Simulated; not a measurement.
# How long does CCSD(T) take for C4H5BS2?

C4H5BS2 (SMILES Bc1sccc1S) has 12 atoms, and is taken here as neutral and with spin multiplicity 1. A run at the CCSD(T)/def2-SVP level (131 basis functions) needed 38 s, on 2 threads of an Intel Xeon Platinum 8259CL (Cascade Lake).

Neighbour distances include: C–S 1.71 to 1.76 Å, C–C 1.38 to 1.42 Å, B–C 1.51 Å, S–H 1.35 Å. Single points, computed with an electronic-structure code. Hardware for each run: 2 threads of an Intel Xeon Platinum 8259CL (Cascade Lake).
- MP2 (def2-TZVPP, 309 functions; 15 frozen orbitals): 29 s; energy −975.27345 hartree, correlation energy −1.08566 hartree
- CCSD(T) (def2-SVP, 131 functions; 15 frozen orbitals): 38 s; energy −974.67567 hartree, correlation energy −0.96387 hartree

No ratio is drawn from the two times, since the runs differ in settings.

Another geometry was used too. Neighbour distances include: C–S 1.71 to 1.76 Å, C–C 1.36 to 1.41 Å, B–C 1.51 Å, S–H 1.33 Å. Single point, run with an electronic-structure code. Settings: def2-SVP (131 functions); no search from other starts. r²SCAN-D4 took 3.0 s on 2 threads of an Intel Xeon Platinum 8259CL (Cascade Lake). Result: energy −976.10665 hartree, HOMO–LUMO gap 2.97 eV.

The CCSD(T)/def2-SVP run was launched with `dft run input.yaml --threads 2 --pin off --max-ram 5220MiB --events-out events.jsonl --progress --plain --runs-dir runs`.

Times are wall-clock times, each measured once on a shared host, where other jobs can slow it. The times of the program are those of a development build of December 2026. Unless noted, its times include a search for a lower state from other starts. The results hold for the settings shown, and need not be converged.
